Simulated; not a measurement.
InGaNH2: results and run times by method

InGaNH2 (SMILES [GaH2][N-][In]) has 5 atoms, and is taken here with a charge of −1 and with spin multiplicity 1. A run at the CCSD(T)/def2-SVPD level (106 basis functions) needed 9.0 s, on 1 thread of an AMD EPYC 9R45 (Zen 5). Every run below took under ten seconds.

Neighbour distances: In–N 2.00 Å, Ga–N 1.78 Å, Ga–H 1.61 Å. Single points, run with an electronic-structure code. Settings: core potential. Each one ran with 1 thread of an AMD EPYC 9R45 (Zen 5).

Method   Basis                        Energy (hartree)  Correlation energy (hartree)  HOMO–LUMO gap (eV)  Wall time  Notes
PBE0     def2-TZVPD (165 functions)   −2170.67215       –                             3.73                3.3 s      also forces
MP2      def2-TZVPPD (181 functions)  −2168.84437       −0.75838                      –                   4.8 s      14 frozen orbitals
CCSD(T)  def2-SVPD (106 functions)    −2168.31096       −0.54252                      –                   9.0 s      14 frozen orbitals

No ratio to PBE0/def2-TZVPD is drawn for MP2/def2-TZVPPD or CCSD(T)/def2-SVPD, since the runs differ in settings.

The CCSD(T)/def2-SVPD run was launched with:
    dft run input.yaml --threads 1 --pin off --max-ram 2610MiB --events-out events.jsonl --progress --plain --runs-dir runs

Each time is the wall time of a single run on a host shared with other jobs, which makes it rough. The times of the program are those of a development build of December 2026. Unless noted, its times include a search for a lower state from other starts. The results hold for the settings shown, and need not be converged.
